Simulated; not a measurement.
# How long does CCSD(T) take for CH3FGe?

CH3FGe (SMILES [CH3][Ge][F]) has 6 atoms, and is taken here as neutral and with spin multiplicity 1. A run at the CCSD(T)/cc-pVDZ level (70 basis functions) took 9.3 s, on 1 thread of an Arm Neoverse V2. Every run below took under a minute.

Neighbour distances: Ge–F 1.77 Å, Ge–C 1.98 Å, C–H 1.09 to 1.10 Å. Single points, computed with an electronic-structure code. Settings: cc-pVDZ (70 functions). Each run used 1 thread of an Arm Neoverse V2.

| Method | Energy (hartree) | Correlation energy (hartree) | HOMO–LUMO gap (eV) | Wall time | Notes |
| --- | --- | --- | --- | --- | --- |
| PBE | −2216.27767 | – | 2.52 | 4.8 s |  |
| SVWN5 | −2212.57590 | – | 2.45 | 3.0 s |  |
| r²SCAN | −2216.66506 | – | 2.88 | 9.6 s |  |
| HF | −2214.40975 | – | 10.11 | 1.9 s |  |
| B3LYP | −2216.79400 | – | 4.04 | 5.4 s |  |
| HSE06 | −2216.33175 | – | 3.70 | 5.4 s |  |
| ωB97M-V | −2216.58130 | – | 8.63 | 46 s |  |
| B2PLYP | −2216.21486 | – | – | 8.1 s | 11 frozen orbitals |
| MP2 | −2214.83801 | −0.42826 | – | 2.4 s | 11 frozen orbitals |
| RPA@PBE0 | −2215.01760 | −0.62867 | – | 7.5 s | 11 frozen orbitals |
| CCSD(T) | −2214.87914 | −0.46939 | – | 9.3 s | 11 frozen orbitals |

On like hardware and at like settings, B2PLYP took about 1.7 times as long as PBE, MP2 about 0.49 times and RPA@PBE0 about 1.6 times. A ratio under one can come from fewer iterations or a quieter host. No ratio to PBE is drawn for r²SCAN or CCSD(T), since the runs differ in settings. MP2 gives 91 % of the correlation energy of CCSD(T).

The CCSD(T) run was launched with `dft run molecule.yaml --threads 1 --pin off --max-ram 2610MiB --events-out events.jsonl --progress --plain --runs-dir runs`.

Each time is the wall time of a single run on a shared host, where other jobs can slow it. The program was a development build of December 2026, and later builds may differ in speed. Unless noted, its times include a search for a lower state from other starts. Results belong to these settings; their convergence is not shown here.
